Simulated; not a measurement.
# How long does B3LYP take for TiNH4OClF2?

TiNH4OClF2 has 10 atoms, and is taken here as neutral and with spin multiplicity 1. A geometry optimisation at the B3LYP-D4/def2-SVP level (125 basis functions) took 69 s, on 4 threads of an Intel Xeon Platinum 8259CL (Cascade Lake).

Neighbour distances at the start include: Ti–Cl 2.19 Å, Ti–F 1.74 to 1.75 Å, Ti–O 1.84 Å, Ti–H 2.34 Å. No bond of normal length joins TiHOClF2 and NH3, which come within 1.73 Å. Geometry optimisation, computed with an electronic-structure code. Settings: def2-SVP (125 functions). B3LYP-D4 took 69 s on 4 threads of an Intel Xeon Platinum 8259CL (Cascade Lake). Result: energy −1641.56028 hartree, dipole 5.97 D.

Neighbour distances at the start include: Ti–Cl 2.33 Å, Ti–F 1.74 to 1.75 Å, Ti–O 1.70 Å, Ti–H 2.28 Å. No bond of normal length joins TiHOClF2 and NH3, which come within 1.52 Å. Geometry optimisation, run with an electronic-structure code. Settings: def2-SVP (125 functions). PBE0-D4 took 41 s on 4 threads of an Arm Neoverse V2. Result: energy −1640.83472 hartree, dipole 6.12 D.

The B3LYP-D4 run was launched with `dft run input.yaml --threads 4 --pin off --max-ram 5120MiB --backend cpu --events-out ev --progress --plain --runs-dir out`.

Times are wall-clock times, each measured once on a host shared with other jobs, which makes it rough. The times of the program are those of a development build of December 2026. Unless noted, its times include a search for a lower state from other starts. Results belong to these settings; their convergence is not shown here.
